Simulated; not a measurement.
In3GaN4 at 3 levels of theory: results, times and hardware

The system is a periodic cell of composition In3GaN4. A relaxation of cell and atoms at the r²SCAN level (16 atoms, 4×4×4 k mesh) needed 71 s, on 8 threads of an Intel Xeon Platinum 8488C (Sapphire Rapids). Every run below took under five minutes.

Starting cell: 16 atoms, space group P1, edges of 5.986, 6.558 and 6.912 Å, angles of 105.3°, 90° and 117.2°, 14.41 Å³ per atom. Relaxations of cell and atoms, run with an electronic-structure code. Settings: a 4×4×4 k mesh; no spin polarisation.

Method  Basis                         Relaxed volume (Å³/atom)  Gap (eV)  Wall time  Hardware
LDA     PAW (an earlier set), 420 eV  13.94                     0.25      74 s       8 threads, Arm Neoverse V1
PBE     PAW (an earlier set), 420 eV  14.87                     0.06      79 s       8 threads, Arm Neoverse V1
r²SCAN  PAW (an earlier set), 500 eV  14.43                     0.44      71 s       8 threads, Intel Xeon Platinum 8488C (Sapphire Rapids)

No ratio to PBE is drawn for r²SCAN, since the runs differ in hardware and settings.

The r²SCAN run was launched with:
    dft run input.yaml --threads 8 --pin off --max-ram 22528MiB --backend cpu --events-out ev --progress --plain --runs-dir out

Each time is the wall time of a single run on a host shared with other jobs, which makes it rough. The program was a development build of December 2026, and later builds may differ in speed. Gaps are read on the k mesh, which can miss the band edges. Results belong to these settings; their convergence is not shown here.
